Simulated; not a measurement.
# How long does r²SCAN take for C3H8LiSi?

C3H8LiSi (SMILES [Li][Si+](C)CC) has 13 atoms, and is taken here with a charge of +1 and with spin multiplicity 1. A run at the r²SCAN-D4/def2-SVP level (109 basis functions) took 4.5 s, on 2 threads of an Arm Neoverse N1. Every run below took under ten seconds.

Neighbour distances: Si–C 1.90 to 1.92 Å, Li–Si 2.58 Å, C–C 1.53 Å, C–H 1.09 to 1.10 Å. Single points, run with an electronic-structure code. Hardware for each run: 2 threads of an Arm Neoverse N1.
- r²SCAN-D4 (def2-SVP, 109 functions; no search from other starts): 4.5 s; energy −415.61452 hartree
- HF (STO-3G, 37 functions): 0.28 s; energy −409.70153 hartree

No ratio is drawn from the two times, since the runs differ in settings.

The r²SCAN-D4/def2-SVP run was launched with `dft run input.yaml --threads 2 --pin off --max-ram 4350MiB --events-out events.jsonl --progress --plain --runs-dir runs`.

Each time is the wall time of a single run on a host shared with other jobs, which makes it rough. The program was a development build of December 2026, and later builds may differ in speed. Unless noted, its times include a search for a lower state from other starts. The results hold for the settings shown, and need not be converged.
